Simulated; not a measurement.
# The cost of calculations on Al2As5

The system is a crystal of composition Al2As5. A run at the r²SCAN level (14 atoms, 12×12×2 k mesh) finished in 3.1 min, on 1 thread of an Intel Xeon at 2.7 GHz. Every run below took under five minutes.

Cell: 14 atoms, space group P3m1, edges of 3.965, 3.965 and 23.716 Å, angles of 90°, 90° and 120°, 23.06 Å³ per atom. Single points with forces and stress, run with an electronic-structure code. Settings: no spin polarisation. Each one ran with 1 thread of an Intel Xeon at 2.7 GHz.
- PBE (plane waves to 420 eV with PAW; 6×6×1 mesh): 17 s; gap 0.28 eV, pressure −0.1 GPa, largest force 0.120 eV/Å
- r²SCAN (plane waves to 500 eV with PAW; 12×12×2 mesh): 3.1 min; gap 0.02 eV, pressure −1.8 GPa, largest force 0.232 eV/Å

No ratio is drawn from the two times, since the runs differ in settings.

The r²SCAN run was launched with `dft run input.yaml --threads 1 --pin off --max-ram 2560MiB --backend cpu --events-out ev --progress --plain --runs-dir out`.

Times are wall-clock times, each measured once on a shared host, where other jobs can slow it. The times of the program are those of a development build of December 2026. Gaps are read on the k mesh, which can miss the band edges. The results hold for the settings shown, and need not be converged.
